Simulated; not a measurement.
C3H6FNO at 11 levels of theory: results, times and hardware

C3H6FNO (SMILES CN=C(F)OC) has 12 atoms, and is taken here as neutral and with spin multiplicity 1. A run at the CCSD(T)/def2-TZVPP level (270 basis functions) needed 65 s, on 4 threads of an Intel Xeon 6975P-C (Granite Rapids). Every run below took under five minutes.

Neighbour distances: C–F 1.33 Å, C–O 1.32 to 1.42 Å, C–N 1.25 to 1.44 Å, C–H 1.09 Å. Single points, run with an electronic-structure code. Each run used 4 threads of an Intel Xeon 6975P-C (Granite Rapids).

Method        Basis                       Energy (hartree)  Correlation energy (hartree)  HOMO–LUMO gap (eV)  Dipole (D)  Wall time  Notes
BLYP-D4       def2-TZVPP (270 functions)  −347.80184        –                             6.36                –           1.1 s
revPBE-D4     def2-TZVPP (270 functions)  −347.79251        –                             6.41                –           1.1 s
B97M-V        def2-TZVPP (270 functions)  −347.80857        –                             7.15                –           3.6 s
r²SCAN-D4     def2-TZVPP (270 functions)  −347.69858        –                             6.93                1.12        2.1 s      also forces
CAM-B3LYP-D4  def2-TZVPP (270 functions)  −347.74817        –                             11.26               –           1.8 s
HSE06-D4      def2-TZVPP (270 functions)  −347.48381        –                             8.09                –           1.8 s
PBE0-D4       def2-TZVPP (270 functions)  −347.50114        –                             8.88                –           1.6 s
B2PLYP        def2-TZVPP (270 functions)  −347.62333        –                             –                   –           3.0 s      6 frozen orbitals
MP2           def2-QZVPP (522 functions)  −347.26029        −1.27097                      –                   –           15 s       6 frozen orbitals
RPA@PBE       def2-TZVPP (270 functions)  −347.76278        −1.86005                      –                   –           3.2 s      6 frozen orbitals
CCSD(T)       def2-TZVPP (270 functions)  −347.23269        −1.25904                      –                   –           65 s       6 frozen orbitals

With matching settings and hardware, B2PLYP/def2-TZVPP took about 2.6 times as long as BLYP-D4/def2-TZVPP, RPA@PBE/def2-TZVPP about 2.8 times and CCSD(T)/def2-TZVPP about 57 times. No ratio to BLYP-D4/def2-TZVPP is drawn for r²SCAN-D4/def2-TZVPP or MP2/def2-QZVPP, since the runs differ in settings.

The CCSD(T)/def2-TZVPP run was launched with:
    dft run in.yaml --threads 4 --pin off --events-out ev --progress --plain --max-ram 10444MiB

Each time is the wall time of a single run on a shared host, where other jobs can slow it. The program was a development build of December 2026, and later builds may differ in speed. Unless noted, its times include a search for a lower state from other starts. Results belong to these settings; their convergence is not shown here.
